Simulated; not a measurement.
# C2H9ClO5W at 11 levels of theory: results, times and hardware

C2H9ClO5W (SMILES C[O][W]([OH])([OH])([OH])([Cl])[O]C) has 18 atoms, and is taken here as neutral and with spin multiplicity 1. A run at the CCSD(T)/def2-TZVPP level (441 basis functions) needed 63 s, on one NVIDIA H100 GPU and 4 threads of an AMD EPYC 7R13 (Zen 3). Every run below took under five minutes.

Neighbour distances include: W–Cl 2.44 Å, W–O 1.85 to 1.90 Å, C–O 1.39 Å, O–H 0.96 Å. Single points, computed with an electronic-structure code. Settings: core potential. Hardware for each run: one NVIDIA H100 GPU and 4 threads of an AMD EPYC 7R13 (Zen 3).

| Method | Basis | Energy (hartree) | Correlation energy (hartree) | HOMO–LUMO gap (eV) | Dipole (D) | Wall time | Notes |
| --- | --- | --- | --- | --- | --- | --- | --- |
| LDA | def2-TZVPP (441 functions) | −980.49849 | – | 3.44 | – | 2.6 s |  |
| BLYP-D4 | def2-TZVPP (441 functions) | −985.42558 | – | 3.37 | – | 2.7 s |  |
| B97M-V | def2-TZVPP (441 functions) | −985.26954 | – | 3.89 | – | 6.0 s |  |
| r²SCAN-D3(BJ) | def2-TZVPP (441 functions) | −985.29288 | – | – | 1.10 | 11 s | also forces |
| CAM-B3LYP-D4 | def2-TZVPP (441 functions) | −985.30380 | – | 7.94 | – | 3.3 s |  |
| HSE06-D4 | def2-TZVPP (441 functions) | −984.80818 | – | 4.74 | – | 6.0 s |  |
| PBE0-D4 | def2-TZVPP (441 functions) | −984.83881 | – | 5.52 | – | 4.2 s |  |
| B2PLYP | def2-TZVPP (441 functions) | −984.92985 | – | – | – | 3.8 s | 12 frozen orbitals |
| MP2 | def2-QZVPP (820 functions) | −984.06867 | −2.47361 | – | – | 9.0 s | 12 frozen orbitals |
| RPA@PBE | def2-TZVPP (441 functions) | −984.85626 | −3.45285 | – | – | 7.0 s | 12 frozen orbitals |
| CCSD(T) | def2-TZVPP (441 functions) | −983.93600 | −2.37624 | – | – | 63 s | 12 frozen orbitals |

No ratio to LDA/def2-TZVPP is drawn for the higher levels, because of different settings or a GPU on a shared host. A busy host probably lengthened several of these runs.

The CCSD(T)/def2-TZVPP run was launched with `dft run in.yaml --threads 4 --pin off --events-out ev --progress --plain --max-ram 46080MiB --backend cuda --devices 0, --max-vram 37GiB`.

Times are wall-clock times, each measured once on a shared host, where other jobs can slow it. Other jobs may have used the GPU too. The times of the program are those of a development build of December 2026. Unless noted, its times include a search for a lower state from other starts. Results belong to these settings; their convergence is not shown here.
